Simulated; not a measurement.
# What PBE and r²SCAN cost for Si23C24As

The system is a supercell of composition Si23C24As. A run at the r²SCAN level (48 atoms, 4×4×2 k mesh) finished in 12 min, on 4 threads of an Arm Neoverse V1.

Starting cell: 48 atoms, edges of 6.190, 6.190 and 15.170 Å, angles of 90°, 90° and 120°, 10.49 Å³ per atom. Relaxation of the atoms, computed with an electronic-structure code. Further output: populations and field gradients. Settings: plane waves to 420 eV with PAW; a 4×4×2 k mesh; spin-polarised. PBE took 8.2 min on 4 threads of an Arm Neoverse V1. Result: no gap, net moment 0.22 μB.

Cell: 48 atoms, edges of 6.190, 6.190 and 15.170 Å, angles of 90°, 90° and 120°, 10.49 Å³ per atom. Its atoms' positions may differ from those above. Single point with forces, stress, populations, fields on a grid and field gradients, computed with an electronic-structure code. Settings: plane waves to 500 eV with PAW; a 4×4×2 k mesh; spin-polarised. r²SCAN took 12 min on 4 threads of an Arm Neoverse V1. Result: no gap, pressure −2.1 GPa, largest force 0.061 eV/Å, net moment 0.26 μB.

The r²SCAN run was launched with `dft run input.yaml --threads 4 --pin off --max-ram 10240MiB --backend cpu --events-out ev --progress --plain --runs-dir out`.

Times are wall-clock times, each measured once on a shared host, where other jobs can slow it. The times of the program are those of a development build of December 2026. With spin, its times can include a search for a lower state. Some runs may not have reached the lowest state. The results hold for the settings shown, and need not be converged.
